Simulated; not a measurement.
# CoH: results and run times by method

CoH has 2 atoms, and is taken here with a charge of +1 and with spin multiplicity 6, which need not be its ground state. A run at the CCSDT(Q)/def2-TZVPP level (78 basis functions) needed 61 s, on one NVIDIA H100 GPU and 2 threads of an AMD EPYC 7R13 (Zen 3). Every run below took under five minutes.

Neighbour distances: Co–H 1.52 Å. Single points, run with an electronic-structure code. Settings: unrestricted.

| Method | Basis | Energy (hartree) | Correlation energy (hartree) | Wall time | Hardware | Notes |
| --- | --- | --- | --- | --- | --- | --- |
| BLYP | def2-QZVPP (130 functions) | −1382.97221 | – | 8.5 s | 1 × NVIDIA H100 + 2 threads, AMD EPYC 7R13 (Zen 3) |  |
| PBE | def2-QZVPP (130 functions) | −1382.65384 | – | 6.5 s | 1 × NVIDIA H100 + 2 threads, AMD EPYC 7R13 (Zen 3) |  |
| B97M-V | def2-QZVPP (130 functions) | −1382.61227 | – | 11 s | 1 × NVIDIA H100 + 2 threads, AMD EPYC 7R13 (Zen 3) |  |
| r²SCAN | def2-QZVPP (130 functions) | −1382.89652 | – | 6.5 s | 1 × NVIDIA H100 + 2 threads, AMD EPYC 7R13 (Zen 3) |  |
| HF | def2-QZVPP (130 functions) | −1381.61633 | – | 10 s | 1 thread, AMD EPYC 7R13 (Zen 3) |  |
| B3LYP | def2-QZVPP (130 functions) | −1382.94730 | – | 7.0 s | 1 × NVIDIA H100 + 2 threads, AMD EPYC 7R13 (Zen 3) |  |
| PBE0 | def2-QZVPP (130 functions) | −1382.68231 | – | 7.5 s | 1 × NVIDIA H100 + 2 threads, AMD EPYC 7R13 (Zen 3) |  |
| ωB97M-V | def2-QZVPP (130 functions) | −1382.81887 | – | 13 s | 1 × NVIDIA H100 + 2 threads, AMD EPYC 7R13 (Zen 3) |  |
| B2PLYP | def2-QZVPP (130 functions) | −1382.63130 | – | 8.0 s | 1 × NVIDIA H100 + 2 threads, AMD EPYC 7R13 (Zen 3) | 9 frozen orbitals |
| RPA@PBE | def2-TZVPP (78 functions) | −1381.93273 | −0.37552 | 7.0 s | 1 thread, AMD EPYC 7R13 (Zen 3) | 9 frozen orbitals |
| CCSD(T) | def2-QZVPP (130 functions) | −1381.85336 | −0.23701 | 41 s | 1 × NVIDIA H100 + 2 threads, AMD EPYC 7R13 (Zen 3) | 9 frozen orbitals |
| CCSDT(Q) | def2-TZVPP (78 functions) | −1381.80982 | −0.22301 | 61 s | 1 × NVIDIA H100 + 2 threads, AMD EPYC 7R13 (Zen 3) | 9 frozen orbitals |

No ratio to PBE/def2-QZVPP is drawn for the higher levels, because of different hardware or settings or searches for a lower state.

The CCSDT(Q)/def2-TZVPP run was launched with `dft run in.yaml --threads 2 --pin off --events-out ev --progress --plain --max-ram 24576MiB --backend cuda --devices 0, --max-vram 18GiB`.

Times are wall-clock times, each measured once on a host shared with other jobs, which makes it rough. Other jobs may have used the GPU too. The program was a development build of December 2026, and later builds may differ in speed. Unless noted, its times include a search for a lower state from other starts. Results belong to these settings; their convergence is not shown here.
